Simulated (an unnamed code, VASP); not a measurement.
# Ga4BiAs3: results and run times by method

The system is a crystal of composition Ga4BiAs3. A relaxation of cell and atoms at the r²SCAN+rVV10 level (8 atoms, 6×6×2 k mesh) finished in 5.1 h in VASP, with 1 MPI rank on an Intel Xeon (Emerald Rapids).

Starting cell: 8 atoms, space group Pmm2, edges of 3.730, 3.670 and 12.237 Å, angles of 90°, 20.94 Å³ per atom. Relaxation of cell and atoms, run with VASP 6.6.1. Settings: plane waves to 550 eV with PAW (As, Bi_d, Ga_d); a 6×6×2 k mesh; no spin polarisation. r²SCAN+rVV10 took 5.1 h with 1 MPI rank on an Intel Xeon (Emerald Rapids). Result: relaxed volume 21.82 Å³/atom, no gap.

The time of r²SCAN+rVV10 includes a first relaxation with PBE, which took 1.7 h.

Starting cell: 8 atoms, space group Pmm2, edges of 4.233, 4.403 and 11.197 Å, angles of 90°, 26.09 Å³ per atom. Relaxation of cell and atoms, computed with the unnamed code. Further output: fields on a grid. Settings: plane waves to 420 eV with PAW; a 6×6×2 k mesh; no spin polarisation; PBEsol. Result: relaxed volume 21.16 Å³/atom, no gap.

Each step of the r²SCAN+rVV10 run was launched with `mpirun -np 1 vasp_std > vasp.out`.

Times are wall-clock times, each measured once on a shared host, where other jobs can slow it. The results hold for the settings shown, and need not be converged.
